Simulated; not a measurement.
# The cost of calculations on B2PH

B2PH has 4 atoms, and is taken here with a charge of +1 and with spin multiplicity 4, which need not be its ground state. A run at the CCSDT(Q)/cc-pVDZ level (51 basis functions) took 28 s, on 1 thread of an Intel Xeon Platinum 8581C (Emerald Rapids).

Neighbour distances: B–P 1.76 Å, B–B 1.55 Å, B–H 1.18 Å. Single points, computed with an electronic-structure code. Settings: cc-pVDZ (51 functions); unrestricted. Each run used 1 thread of an Intel Xeon Platinum 8581C (Emerald Rapids).

| Method | Energy (hartree) | Correlation energy (hartree) | Wall time | Notes |
| --- | --- | --- | --- | --- |
| BLYP | −391.13669 | – | 2.4 s |  |
| PBE | −390.91008 | – | 2.5 s |  |
| r²SCAN | −391.09270 | – | 3.5 s |  |
| HF | −390.27881 | – | 0.45 s |  |
| B3LYP | −391.18093 | – | 1.2 s |  |
| PBE0 | −390.95425 | – | 1.1 s |  |
| ωB97M-V | −391.11190 | – | 3.1 s |  |
| B2PLYP | −390.96555 | – | 1.1 s | 7 frozen orbitals |
| RPA@PBE | −390.63219 | −0.37443 | 3.7 s | 7 frozen orbitals |
| CCSD(T) | −390.50250 | −0.22369 | 3.4 s | 7 frozen orbitals |
| CCSDT(Q) | −390.50451 | −0.22570 | 28 s | 7 frozen orbitals |

No ratio to PBE is drawn for the higher levels, because of searches for a lower state. CCSDT(Q) lies 2.01 millihartree below CCSD(T).

The CCSDT(Q) run was launched with `dft run in.yaml --threads 1 --pin off --events-out ev --progress --plain --max-ram 2393MiB`.

Each time is the wall time of a single run on a host shared with other jobs, which makes it rough. The times of the program are those of a development build of December 2026. Unless noted, its times include a search for a lower state from other starts. Results belong to these settings; their convergence is not shown here.
